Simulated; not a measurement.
# Timings for C3H8Ge: PBE, PBE0 and more

C3H8Ge has 12 atoms, and is taken here with a charge of +1 and with spin multiplicity 2. A run at the PBE0-D4/def2-TZVP level (189 basis functions) took 19 s, on 4 threads of an Intel Xeon at 2.5 GHz, building on an earlier run. Every run below took under a minute.

Neighbour distances: Ge–C 1.98 Å, C–C 1.34 to 1.49 Å, Ge–H 1.54 Å, C–H 1.09 to 1.10 Å. Single points, run with an electronic-structure code. Settings: def2-TZVP (189 functions); unrestricted; no search from other starts; started from an earlier run. Each run used 4 threads of an Intel Xeon at 2.5 GHz.
- PBE-D4: 12 s; energy −2195.33016 hartree
- r²SCAN-D4: 18 s; energy −2195.72882 hartree
- PBE0-D4: 19 s; energy −2195.40319 hartree

No ratio to PBE-D4 is drawn for r²SCAN-D4 or PBE0-D4, because of a start from an earlier run.

The PBE0-D4 run was launched with `dft run in.yaml --threads 4 --pin off --events-out ev --progress --plain --max-ram 3916MiB`.

Each time is the wall time of a single run on a host shared with other jobs, which makes it rough. The times of the program are those of a development build of December 2026. The results hold for the settings shown, and need not be converged.
